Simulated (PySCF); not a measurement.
# Timings for C7H5FO: PBE, LC-ωPBE and more

C7H5FO has 14 atoms, and is taken here with a charge of +1 and with spin multiplicity 2. A run at the LC-ωPBE/ma-def2-TZVP level (345 basis functions) took 7.1 min in PySCF, on 1 thread of an Intel Xeon Platinum 8488C (Sapphire Rapids). Every run below took under ten minutes.

Neighbour distances: C–F 1.33 Å, C–O 1.21 Å, C–C 1.39 to 1.48 Å, C–H 1.09 to 1.12 Å. Single points, computed with PySCF 2.14.0 (with in-house routines). Settings: unrestricted; density fitting. Hardware for each run: 1 thread of an Intel Xeon Platinum 8488C (Sapphire Rapids).

| Method | Basis | Energy (hartree) | Wall time |
| --- | --- | --- | --- |
| PBE-D3(BJ) | aug-cc-pVDZ (252 functions) | −444.03542 | 6.7 min |
| LC-ωPBE | ma-def2-TZVP (345 functions) | −444.32185 | 7.1 min |
| ωB97X-D3(BJ) | ma-def2-TZVP (345 functions) | −444.77223 | 5.5 min |

No ratio to PBE-D3(BJ)/aug-cc-pVDZ is drawn for LC-ωPBE/ma-def2-TZVP or ωB97X-D3(BJ)/ma-def2-TZVP, since the runs differ in settings.

Times are wall-clock times, each measured once on a shared host, where other jobs can slow it. The results hold for the settings shown, and need not be converged.
